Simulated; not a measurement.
# What PBE and CCSD(T) cost for SiH4F4

SiH4F4 has 9 atoms, and is taken here as neutral and with spin multiplicity 1. A run at the CCSD(T)/def2-TZVPP level (222 basis functions) finished in 1.7 min, on 4 threads of an Arm Neoverse V2. Every run below took under five minutes.

Neighbour distances: Si–F 1.57 to 1.59 Å, Si–H 1.46 Å, F–H 0.92 Å, H–H 0.75 Å. No bond of normal length joins SiHF3, H2 and HF, which come within 1.88 Å. The geometry need not be a minimum. Single points, computed with an electronic-structure code. Each run used 4 threads of an Arm Neoverse V2.

| Method | Basis | Energy (hartree) | Correlation energy (hartree) | HOMO–LUMO gap (eV) | Wall time | Notes |
| --- | --- | --- | --- | --- | --- | --- |
| BLYP-D4 | def2-TZVPP (222 functions) | −691.61855 | – | – | 1.1 s |  |
| PBE-D4 | def2-TZVPP (222 functions) | −691.10834 | – | – | 1.1 s |  |
| B97M-V | def2-TZVPP (222 functions) | −691.42415 | – | – | 4.9 s |  |
| r²SCAN-D4 | def2-TZVPP (222 functions) | −691.45716 | – | – | 2.3 s |  |
| HF | STO-3G (33 functions) | −680.05133 | – | – | 0.10 s |  |
| B3LYP-D4 | def2-TZVPP (222 functions) | −691.68319 | – | – | 1.4 s |  |
| PBE0-D4 | def2-TZVPP (222 functions) | −691.13922 | – | 11.67 | 1.5 s |  |
| ωB97M-V | def2-TZVPP (222 functions) | −691.51956 | – | – | 4.6 s |  |
| PBE-QIDH | def2-TZVPP (222 functions) | −691.01791 | – | – | 2.8 s | 9 frozen orbitals |
| MP2 | def2-QZVPP (418 functions) | −690.71028 | −1.27909 | – | 9.5 s | 9 frozen orbitals |
| RPA@PBE | def2-TZVPP (222 functions) | −691.11904 | −1.78336 | – | 2.8 s | 9 frozen orbitals |
| CCSD(T) | def2-TZVPP (222 functions) | −690.61694 | −1.21576 | – | 1.7 min | 9 frozen orbitals |

On like hardware and at like settings, PBE-QIDH/def2-TZVPP took about 2.6 times as long as PBE-D4/def2-TZVPP, RPA@PBE/def2-TZVPP about 2.6 times and CCSD(T)/def2-TZVPP about 93 times. No ratio to PBE-D4/def2-TZVPP is drawn for MP2/def2-QZVPP, since the runs differ in settings.

The CCSD(T)/def2-TZVPP run was launched with `dft run in.yaml --threads 4 --pin off --events-out ev --progress --plain --max-ram 9574MiB`.

Each time is the wall time of a single run on a host shared with other jobs, which makes it rough. The times of the program are those of a development build of December 2026. Unless noted, its times include a search for a lower state from other starts. Results belong to these settings; their convergence is not shown here.
